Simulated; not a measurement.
What PBEsol and r²SCAN cost for In3AlAs4

The system is a periodic cell of composition In3AlAs4. A run at the r²SCAN level (16 atoms, 6×6×6 k mesh) needed 4.0 min, on 8 threads of an Intel Xeon Platinum 8259CL (Cascade Lake). Every run below took under five minutes.

Cell: 16 atoms, space group P1, edges of 7.315, 7.322 and 8.454 Å, angles of 90.1°, 106.7° and 99.5°, 26.69 Å³ per atom. Single points with forces and stress, computed with an electronic-structure code. Settings: no spin polarisation. Each one ran with 8 threads of an Intel Xeon Platinum 8259CL (Cascade Lake).

Method  Basis                         k mesh  Gap (eV)  Pressure (GPa)  Largest force (eV/Å)  Wall time
PBEsol  PAW (an earlier set), 420 eV  8×8×8   0.13      0.0             0.001                 4.6 min
r²SCAN  PAW (an earlier set), 500 eV  6×6×6   0.69      0.5             0.062                 4.0 min

No cost ratio is given, since the runs differ in settings.

Starting cell: 16 atoms, space group P1, edges of 7.331, 7.341 and 8.481 Å, angles of 90°, 106.7° and 99.5°, 26.91 Å³ per atom. Relaxation of cell and atoms, computed with an electronic-structure code. Settings: plane waves to 500 eV with PAW (an earlier set); a 4×4×4 k mesh; no spin polarisation. r²SCAN took 2.2 min on 8 threads of an Intel Xeon 6975P-C (Granite Rapids). Result: relaxed volume 26.90 Å³/atom, gap 0.64 eV.

The r²SCAN (single point) run was launched with:
    dft run input.yaml --threads 8 --pin off --max-ram 22528MiB --backend cpu --events-out ev --progress --plain --runs-dir out

Times are wall-clock times, each measured once on a shared host, where other jobs can slow it. The program was a development build of December 2026, and later builds may differ in speed. Gaps are read on the k mesh, which can miss the band edges. Results belong to these settings; their convergence is not shown here.
